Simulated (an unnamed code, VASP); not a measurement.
# MgTeO4: results and run times by method

The system is a crystal of composition MgTeO4. A relaxation of cell and atoms at the r²SCAN+rVV10 level (6 atoms, 6×6×4 k mesh) needed 17 min in VASP, with 1 MPI rank on an Intel Xeon.

Starting cell: 6 atoms, space group P4/mmm, edges of 3.487, 3.487 and 5.068 Å, angles of 90°, 10.27 Å³ per atom. Relaxation of cell and atoms, computed with VASP 6.6.1. Settings: plane waves to 660 eV with PAW (Mg, O, Te); a 6×6×4 k mesh; no spin polarisation. r²SCAN+rVV10 took 17 min with 1 MPI rank on an Intel Xeon. Result: relaxed volume 9.99 Å³/atom, no gap.

The time of r²SCAN+rVV10 includes a first relaxation with PBE, which took 2.6 min.

Starting cell: 6 atoms, space group P4/mmm, edges of 3.386, 3.386 and 7.799 Å, angles of 90°, 14.91 Å³ per atom. Relaxation of cell and atoms, run with the unnamed code. Settings: plane waves to 420 eV with PAW; a 12×12×6 k mesh; no spin polarisation; PBE. Result: relaxed volume 14.94 Å³/atom, no gap.

Each step of the r²SCAN+rVV10 run was launched with `mpirun -np 1 vasp_std > vasp.out`.

Each time is the wall time of a single run on a shared host, where other jobs can slow it. Results belong to these settings; their convergence is not shown here.
